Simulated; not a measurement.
Timings for C2H5BN: PBE, CCSD(T) and more

C2H5BN (SMILES BC#C[NH3+]) has 9 atoms, and is taken here with a charge of +1 and with spin multiplicity 1. A run at the CCSD(T)/def2-TZVPP level (194 basis functions) took 48 s, on 2 threads of an Arm Neoverse V2. Every run below took under a minute.

Neighbour distances include: C–N 1.40 Å, C–C 1.20 Å, B–C 1.53 Å, N–H 1.03 Å. Single points, computed with an electronic-structure code. Settings: def2-TZVPP (194 functions). Hardware for each run: 2 threads of an Arm Neoverse V2.

Method     Energy (hartree)  Correlation energy (hartree)  HOMO–LUMO gap (eV)  Wall time  Notes
PBE-D4     −158.29367        –                             –                   1.8 s
r²SCAN-D4  −158.40649        –                             –                   3.9 s
B3LYP-D4   −158.52525        –                             –                   2.9 s
PBE0-D4    −158.30986        –                             6.26                2.4 s
ωB97M-V    −158.43461        –                             –                   7.5 s
CCSD(T)    −158.15826        −0.65670                      –                   48 s       4 frozen orbitals

On like hardware and at like settings, r²SCAN-D4 took about 2.2 times as long as PBE-D4, ωB97M-V about 4.3 times and CCSD(T) about 27 times.

The CCSD(T) run was launched with:
    dft run in.yaml --threads 2 --pin off --events-out ev --progress --plain --max-ram 4352MiB

Each time is the wall time of a single run on a shared host, where other jobs can slow it. The program was a development build of December 2026, and later builds may differ in speed. Unless noted, its times include a search for a lower state from other starts. Results belong to these settings; their convergence is not shown here.
